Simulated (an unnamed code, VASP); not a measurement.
# Timings for AgTlI2: r²SCAN

The system is a crystal of composition AgTlI2. A relaxation of cell and atoms at the r²SCAN+rVV10 level (8 atoms, 6×6×2 k mesh) needed 95 min in VASP, with 1 MPI rank on an AMD EPYC (Zen 5).

Starting cell: 8 atoms, space group P6_3/mmc, edges of 4.385, 4.385 and 15.684 Å, angles of 90°, 90° and 120°, 32.65 Å³ per atom. Relaxation of cell and atoms, computed with VASP 6.6.1. Settings: plane waves to 550 eV with PAW (Ag, I, Tl_d); a 6×6×2 k mesh; no spin polarisation. r²SCAN+rVV10 took 95 min with 1 MPI rank on an AMD EPYC (Zen 5). Result: relaxed volume 34.05 Å³/atom, gap 1.60 eV.

The time of r²SCAN+rVV10 includes a first relaxation with PBE, which took 13 min.

Starting cell: 8 atoms, space group P1, edges of 4.327, 4.450 and 15.681 Å, angles of 89.7°, 91.5° and 120.2°, 32.60 Å³ per atom. Relaxation of cell and atoms, run with the unnamed code. Further output: fields on a grid. Settings: plane waves to 420 eV with PAW; a 6×6×2 k mesh; no spin polarisation; PBEsol. Result: relaxed volume 32.69 Å³/atom, gap 1.17 eV.

Each step of the r²SCAN+rVV10 run was launched with `mpirun -np 1 vasp_std > vasp.out`.

Each time is the wall time of a single run on a shared host, where other jobs can slow it. The unnamed code was a development build of December 2026. Gaps are read on the k mesh, which can miss the band edges. Results belong to these settings; their convergence is not shown here.
